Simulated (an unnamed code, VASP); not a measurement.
# What r²SCAN cost for W10

The system is an interface cell of composition W10. A relaxation of the atoms and part of the cell at the r²SCAN level (10 atoms, 9×9×5 k mesh) took 1.9 min in the unnamed code, on 4 threads of an Intel Xeon 6975P-C (Granite Rapids).

Starting cell: 10 atoms, edges of 4.482, 4.482 and 11.460 Å, angles of 90°, 90° and 120°. Relaxation of the atoms and part of the cell, computed with the unnamed code. Further output: fields on a grid. Settings: plane waves to 500 eV with PAW (an earlier set); a 9×9×5 k mesh; no spin polarisation. r²SCAN took 1.9 min on 4 threads of an Intel Xeon 6975P-C (Granite Rapids). Result: no gap.

Another structure of this composition: 10 atoms, edges of 2.757, 4.502 and 13.185 Å, angles of 90°. Single point with forces and stress, run with VASP 6.6.1. Settings: plane waves to 400 eV with PAW (W_sv); a 12×8×5 k mesh; no spin polarisation; PBE. Result: no gap, largest force 0.015 eV/Å.

The r²SCAN run was launched with `dft run input.yaml --threads 4 --pin off --max-ram 10240MiB --backend cpu --events-out ev --progress --plain --runs-dir out`.

Each time is the wall time of a single run on a shared host, where other jobs can slow it. The unnamed code was a development build of December 2026, and later builds may differ in speed. The results hold for the settings shown, and need not be converged.
